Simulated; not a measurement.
# How long does PBE0 take for SnSi2HCl?

SnSi2HCl (SMILES Cl[Si]1=[Sn]=[SiH]1) has 5 atoms, and is taken here as neutral and with spin multiplicity 3, which need not be its ground state. A run at the PBE0/def2-TZVPD level (197 basis functions) finished in 23 s, on 1 thread of an AMD EPYC 9R45 (Zen 5).

Neighbour distances: Sn–Si 2.59 to 2.63 Å, Si–Cl 2.09 Å, Si–Si 2.17 Å, Si–H 1.52 Å. Single point, computed with an electronic-structure code. Settings: def2-TZVPD (197 functions); unrestricted; core potential. PBE0 took 23 s on 1 thread of an AMD EPYC 9R45 (Zen 5). Result: energy −1253.67963 hartree.

Another geometry was used too. Neighbour distances: Sn–Si 2.51 to 2.52 Å, Si–Cl 2.07 Å, Si–Si 2.25 Å, Si–H 1.48 Å. Single point, computed with an electronic-structure code. Settings: def2-SVP (85 functions); unrestricted; no search from other starts; core potential. r²SCAN-D4 took 2.5 s on 1 thread of an AMD EPYC 9R45 (Zen 5). Result: energy −1253.70022 hartree.

The PBE0/def2-TZVPD run was launched with `dft run input.yaml --threads 1 --pin off --max-ram 2610MiB --events-out events.jsonl --progress --plain --runs-dir runs`.

Times are wall-clock times, each measured once on a host shared with other jobs, which makes it rough. The times of the program are those of a development build of December 2026. Unless noted, its times include a search for a lower state from other starts. Results belong to these settings; their convergence is not shown here.
